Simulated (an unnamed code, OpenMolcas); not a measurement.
# Timings for C2H3Cl: CCSD(T) and more

C2H3Cl has 6 atoms, and is taken here with a charge of −1 and with spin multiplicity 2. A run at the CCSD(T)/def2-TZVP level (117 basis functions) needed 43 s in the unnamed code, on 1 thread of an Arm Neoverse V1.

Neighbour distances: C–Cl 1.72 Å, C–C 1.32 Å, C–H 1.08 Å. Single points, run with the unnamed code. Settings: unrestricted. Each run used 1 thread of an Arm Neoverse V1.

| Method | Basis | Energy (hartree) | Correlation energy (hartree) | Wall time | Notes |
| --- | --- | --- | --- | --- | --- |
| PBE0 | cc-pVTZ (136 functions) | −537.91437 | – | 5.7 s |  |
| CCSD(T) | def2-TZVP (117 functions) | −537.47612 | −0.57727 | 43 s | 7 frozen orbitals |

No ratio is drawn from the two times, since the runs differ in settings.

Neighbour distances: C–Cl 1.72 Å, C–C 1.32 Å, C–H 1.08 Å. Single point, run with OpenMolcas 26.06. Settings: ANO-XS-VDZP (61 functions); unrestricted; DKH2; Cholesky decomposition. BP86 result: energy −539.57286 hartree.

The highest filled level lies above zero in at least one run, where the extra charge is then held only by the finite basis.

The CCSD(T)/def2-TZVP run was launched with `dft run molecule.yaml --threads 1 --pin off --max-ram 3480MiB --events-out events.jsonl --progress --plain --runs-dir runs`.

Each time is the wall time of a single run on a host shared with other jobs, which makes it rough. The times of the unnamed code are those of a development build of December 2026. Unless noted, its times include a search for a lower state from other starts. Results belong to these settings; their convergence is not shown here.
